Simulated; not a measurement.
# The cost of calculations on C8H8

C8H8 (SMILES C#CC=C(C=C)C=C) has 16 atoms, and is taken here as neutral and with spin multiplicity 1. A run at the r²SCAN-D4/def2-SVP level (152 basis functions) took 1.8 s, on 4 threads of an Arm Neoverse V2. Every run below took under ten seconds.

Neighbour distances: C–C 1.20 to 1.46 Å, C–H 1.05 to 1.08 Å. Single points, computed with an electronic-structure code. Each run used 4 threads of an Arm Neoverse V2.

| Method | Basis | Energy (hartree) | Wall time | Notes |
| --- | --- | --- | --- | --- |
| r²SCAN-D4 | def2-SVP (152 functions) | −309.11377 | 1.8 s | no search from other starts |
| HF | STO-3G (48 functions) | −303.68458 | 0.16 s |  |

No cost ratio is given, since the runs differ in settings.

The r²SCAN-D4/def2-SVP run was launched with `dft run input.yaml --threads 4 --pin off --max-ram 7830MiB --events-out events.jsonl --progress --plain --runs-dir runs`.

Times are wall-clock times, each measured once on a shared host, where other jobs can slow it. The times of the program are those of a development build of December 2026. Unless noted, its times include a search for a lower state from other starts. The results hold for the settings shown, and need not be converged.
